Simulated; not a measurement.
# The cost of calculations on YbReS3

The system is a crystal of composition YbReS3. A run at the r²SCAN level (10 atoms, 6×6×6 k mesh) took 72 s, on 1 thread of an Arm Neoverse V2.

Starting cell: 10 atoms, space group P6_3/mmc, edges of 6.575, 6.575 and 5.570 Å, angles of 90°, 90° and 120°, 20.85 Å³ per atom. Relaxation of cell and atoms, computed with an electronic-structure code. Further output: populations. Settings: plane waves to 420 eV with PAW; a 2×2×2 k mesh; spin-polarised. PBE took 60 s on 1 thread of an Arm Neoverse V2. Result: relaxed volume 20.53 Å³/atom, no gap.

Another cell: 10 atoms, space group P6_3/mmc, edges of 6.298, 6.298 and 5.901 Å, angles of 90°, 90° and 120°, 20.27 Å³ per atom. Single point with forces and stress, run with an electronic-structure code. Settings: plane waves to 500 eV with PAW; a 6×6×6 k mesh; no spin polarisation. r²SCAN took 72 s on 1 thread of an Arm Neoverse V2. Result: no gap, pressure −1.6 GPa, largest force 0.244 eV/Å.

The r²SCAN run was launched with `dft run input.yaml --threads 1 --pin off --max-ram 2560MiB --backend cpu --events-out ev --progress --plain --runs-dir out`.

Each time is the wall time of a single run on a host shared with other jobs, which makes it rough. The times of the program are those of a development build of December 2026. The 2×2×2 mesh is coarse, and a denser one would cost more. Some runs may not have reached the lowest state. Results belong to these settings; their convergence is not shown here.
